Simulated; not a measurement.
# What PBE and CCSD(T) cost for C2HClSi

C2HClSi has 5 atoms, and is taken here as neutral and with spin multiplicity 1. A run at the CCSD(T)/def2-TZVPP level (160 basis functions) finished in 20 s, on 2 threads of an Arm Neoverse V2.

Neighbour distances: Si–C 1.82 to 1.88 Å, C–C 1.26 Å, Cl–H 1.28 Å. No bond of normal length joins HCl and C2Si, which come within 3.10 Å. Single points, run with an electronic-structure code. Settings: def2-TZVPP (160 functions). Hardware for each run: 2 threads of an Arm Neoverse V2.
- PBE-D4: 1.4 s; energy −825.94988 hartree
- r²SCAN-D4: 3.0 s; energy −826.26998 hartree
- B3LYP-D4: 1.9 s; energy −826.42274 hartree
- PBE0-D4: 2.2 s; energy −826.00914 hartree, HOMO–LUMO gap 4.42 eV
- ωB97M-V: 6.0 s; energy −826.32394 hartree
- CCSD(T) (12 frozen orbitals): 20 s; energy −825.27841 hartree, correlation energy −0.64891 hartree

With matching settings and hardware, r²SCAN-D4 took about 2.2 times as long as PBE-D4, ωB97M-V about 4.5 times and CCSD(T) about 14 times.

The CCSD(T) run was launched with `dft run in.yaml --threads 2 --pin off --events-out ev --progress --plain --max-ram 4352MiB`.

Times are wall-clock times, each measured once on a shared host, where other jobs can slow it. The times of the program are those of a development build of December 2026. Unless noted, its times include a search for a lower state from other starts. The results hold for the settings shown, and need not be converged.
